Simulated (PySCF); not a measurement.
The cost of calculations on MgCl2

MgCl2 has 3 atoms, and is taken here with a charge of +2 and with spin multiplicity 1. A run at the B3LYP-D3(BJ)/def2-TZVP level (106 basis functions) needed 1.5 s in PySCF, on 1 thread of an Arm Neoverse V1. Every run below took under ten seconds.

Neighbour distances: Cl–Cl 2.10 Å, Mg–Cl 2.52 Å. Single points, computed with PySCF 2.14.0 (with in-house routines). Settings: def2-TZVP (106 functions); density fitting. Hardware for each run: 1 thread of an Arm Neoverse V1.

Method         Energy (hartree)  HOMO–LUMO gap (eV)  Wall time
BLYP-D3(BJ)    −1119.73439       2.45                3.0 s
PBE-D3(BJ)     −1119.22614       2.46                2.7 s
r²SCAN-D3(BJ)  −1119.63425       2.85                4.8 s
HF             −1117.88572       11.18               0.56 s
B3LYP-D3(BJ)   −1119.76544       4.37                1.5 s
HSE06          −1119.35928       4.21                3.4 s
PBE0-D3(BJ)    −1119.31146       5.01                1.1 s

On like hardware and at like settings, HSE06 took about 1.1 times as long as BLYP-D3(BJ). No ratio to BLYP-D3(BJ) is drawn for r²SCAN-D3(BJ), B3LYP-D3(BJ) or PBE0-D3(BJ), because of different settings or a very short run.

Each time is the wall time of a single run on a shared host, where other jobs can slow it. The results hold for the settings shown, and need not be converged.
